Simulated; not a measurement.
# What PBE and PBE0 cost for Ba6O5

Ba6O5 has 11 atoms, and is taken here with a charge of +1 and with spin multiplicity 2. A run at the PBE0-D4/def2-TZVP level (395 basis functions) took 68 s, on 4 threads of an Arm Neoverse V1. Every run below took under five minutes.

Neighbour distances: Ba–Ba 3.72 to 4.20 Å, Ba–O 2.33 to 2.47 Å. Single points, run with an electronic-structure code. Settings: def2-TZVP (395 functions); unrestricted; no search from other starts; core potential. Each run used 4 threads of an Arm Neoverse V1.

| Method | Energy (hartree) | Wall time | Notes |
| --- | --- | --- | --- |
| PBE-D4 | −529.47902 | 33 s | started from an earlier run |
| r²SCAN-D4 | −529.61566 | 75 s | started from an earlier run |
| PBE0-D4 | −529.30219 | 68 s |  |

No ratio to PBE-D4 is drawn for r²SCAN-D4 or PBE0-D4, because of different settings or a start from an earlier run.

The PBE0-D4 run was launched with `dft run in.yaml --threads 4 --pin off --events-out ev --progress --plain --max-ram 6963MiB`.

Each time is the wall time of a single run on a host shared with other jobs, which makes it rough. The times of the program are those of a development build of December 2026. The results hold for the settings shown, and need not be converged.
